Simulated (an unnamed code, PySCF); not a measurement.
# What PBE and CCSD(T) cost for CH8GaN

CH8GaN has 11 atoms, and is taken here as neutral and with spin multiplicity 1. A run at the CCSD(T)/def2-TZVPP level (222 basis functions) needed 1.8 min in the unnamed code, on 4 threads of an Arm Neoverse V1, building on an earlier run.

Neighbour distances include: Ga–N 2.16 Å, C–N 1.47 Å, Ga–H 1.59 Å, N–H 1.03 Å. Single points, computed with the unnamed code. Settings: no search from other starts. Each run used 4 threads of an Arm Neoverse V1.

| Method | Basis | Energy (hartree) | Correlation energy (hartree) | HOMO–LUMO gap (eV) | Dipole (D) | Wall time | Notes |
| --- | --- | --- | --- | --- | --- | --- | --- |
| PBE-D4 | def2-TZVP (158 functions) | −2022.12699 | – | 5.34 | – | 1.3 s | started from an earlier run |
| revPBE-D4 | def2-TZVP (158 functions) | −2022.39981 | – | 5.40 | – | 1.3 s | started from an earlier run |
| r²SCAN-D4 | def2-TZVP (158 functions) | −2022.48228 | – | 6.23 | 5.08 | 3.1 s | started from an earlier run; also forces |
| HF | 6-31G (61 functions) | −2019.83577 | – | 13.22 | – | 0.35 s |  |
| B3LYP-D4 | def2-TZVP (158 functions) | −2022.62509 | – | 6.90 | – | 1.8 s | started from an earlier run |
| PBE0-D4 | def2-TZVP (158 functions) | −2022.18354 | – | 7.40 | – | 1.8 s | started from an earlier run |
| r²SCANh-D4 | def2-TZVP (158 functions) | −2022.46751 | – | 6.93 | – | 3.2 s | started from an earlier run |
| PBE-QIDH | def2-TZVP (158 functions) | −2021.82290 | – | – | – | 2.7 s | 11 frozen orbitals; started from an earlier run |
| MP2 | def2-TZVP (158 functions) | −2020.88410 | −0.63502 | – | – | 1.3 s | 11 frozen orbitals; started from an earlier run |
| RPA@PBE | def2-TZVP (158 functions) | −2021.25713 | −1.06002 | – | – | 2.7 s | 11 frozen orbitals; started from an earlier run |
| CCSD(T) | def2-TZVPP (222 functions) | −2020.97154 | −0.71941 | – | – | 1.8 min | 11 frozen orbitals; started from an earlier run |

No ratio to PBE-D4/def2-TZVP is drawn for the higher levels, because of different settings or a start from an earlier run.

Another geometry was used too. Neighbour distances include: Ga–N 2.13 Å, C–N 1.47 Å, Ga–H 1.58 Å, N–H 1.01 Å. Single points, computed with PySCF 2.14.0.

| Method | Basis | Energy (hartree) | Correlation energy (hartree) | HOMO–LUMO gap (eV) | Dipole (D) | Notes |
| --- | --- | --- | --- | --- | --- | --- |
| BP86 | cc-pVTZ (215 functions) | −2022.85381 | – | 5.61 | 5.08 | also forces |
| HF | def2-SVP (100 functions) | −2019.89696 | – | 13.81 | 5.30 | also forces |
| PBE0 | def2-SVP (100 functions) | −2021.82518 | – | 7.80 | 5.26 | also forces |
| G₀W₀@SVWN5 | ANO-RCC-VDZP (95 functions) | – | – | 10.61 | – | sfX2C |
| CCSD(T) | STO-3G (36 functions) | −1996.90418 | −0.22908 | – | – | 11 frozen orbitals |

The GW gap is that between quasiparticle levels.

The CCSD(T)/def2-TZVPP run was launched with `dft run in.yaml --threads 4 --pin off --events-out ev --progress --plain --max-ram 3916MiB`.

Each time is the wall time of a single run on a host shared with other jobs, which makes it rough. The unnamed code was a development build of December 2026, and later builds may differ in speed. Results belong to these settings; their convergence is not shown here.
